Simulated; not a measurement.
How long does CCSD(T) take for CH3AuBCl?

CH3AuBCl has 7 atoms, and is taken here as neutral and with spin multiplicity 1. A run at the CCSD(T)/def2-TZVP level (157 basis functions) took 55 s, on 2 threads of an Intel Xeon at 2.7 GHz. Every run below took under a minute.

Neighbour distances include: Au–C 2.06 Å, Au–B 2.52 Å, B–Cl 1.78 Å, B–C 1.54 Å. Single points, computed with an electronic-structure code. Settings: core potential. Each one ran with 2 threads of an Intel Xeon at 2.7 GHz.

Method   Basis                       Energy (hartree)  Correlation energy (hartree)  HOMO–LUMO gap (eV)  Dipole (D)  Wall time  Notes
PBE0     def2-TZVPD (190 functions)  −660.52965        –                             4.71                3.01        5.7 s      also forces
CCSD(T)  def2-TZVP (157 functions)   −659.58127        −0.92805                      –                   –           55 s       7 frozen orbitals

No ratio is drawn from the two times, since the runs differ in settings.

The CCSD(T)/def2-TZVP run was launched with:
    dft run input.yaml --threads 2 --pin off --max-ram 4350MiB --events-out events.jsonl --progress --plain --runs-dir runs

Times are wall-clock times, each measured once on a host shared with other jobs, which makes it rough. The times of the program are those of a development build of December 2026. Unless noted, its times include a search for a lower state from other starts. Results belong to these settings; their convergence is not shown here.
